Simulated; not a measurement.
Timings for Ga3B2As: PBE and r²SCAN

The system is a crystal of composition Ga3B2As. A run at the r²SCAN level (6 atoms, 10×10×8 k mesh) finished in 72 s, on 1 thread of an Intel Xeon Platinum 8259CL (Cascade Lake). Every run below took under five minutes.

Cell: 6 atoms, space group Cmmm, edges of 6.792, 6.792 and 4.579 Å, angles of 90°, 90° and 152.3°, 16.37 Å³ per atom. Single points with forces and stress, computed with an electronic-structure code. Settings: a 10×10×8 k mesh; no spin polarisation. Hardware for each run: 1 thread of an Intel Xeon Platinum 8259CL (Cascade Lake).

Method  Basis        Gap (eV)  Pressure (GPa)  Largest force (eV/Å)  Wall time  Notes
PBE     PAW, 420 eV  none      0.0             0.002                 2.8 min    also bands on a path, DOS, Bader charges, populations and fields on a grid
r²SCAN  PAW, 500 eV  none      −2.0            0.006                 72 s

No ratio is drawn from the two times, since the runs differ in settings.

The r²SCAN run was launched with:
    dft run input.yaml --threads 1 --pin off --max-ram 2560MiB --backend cpu --events-out ev --progress --plain --runs-dir out

Each time is the wall time of a single run on a shared host, where other jobs can slow it. The program was a development build of December 2026, and later builds may differ in speed. Results belong to these settings; their convergence is not shown here.
